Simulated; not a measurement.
# What PBE and r²SCAN cost for Ca2ZnS3

The system is a crystal of composition Ca2ZnS3. A run at the r²SCAN level (6 atoms, 10×10×10 k mesh) needed 25 s, on 2 threads of an Arm Neoverse V2.

Cell: 6 atoms, space group I4/mmm, edges of 8.595 Å, angles of 153.5°, 153.5° and 37.8°, 20.99 Å³ per atom. Single points with forces, stress and bands on a path, computed with an electronic-structure code. Settings: a 10×10×10 k mesh; no spin polarisation. Each one ran with 2 threads of an Arm Neoverse V2.

| Method | Basis | Gap (eV) | Pressure (GPa) | Largest force (eV/Å) | Wall time |
| --- | --- | --- | --- | --- | --- |
| PBE | PAW, 420 eV | 1.56 | 1.0 | 0.055 | 12 s |
| r²SCAN | PAW, 500 eV | 2.07 | 0.0 | 0.001 | 25 s |

No cost ratio is given, since the runs differ in settings.

The r²SCAN run was launched with `dft run input.yaml --threads 2 --pin off --max-ram 3686MiB --backend cpu --events-out ev --progress --plain --runs-dir out`.

Times are wall-clock times, each measured once on a shared host, where other jobs can slow it. The times of the program are those of a development build of December 2026. Gaps are read on the k mesh, which can miss the band edges. The results hold for the settings shown, and need not be converged.
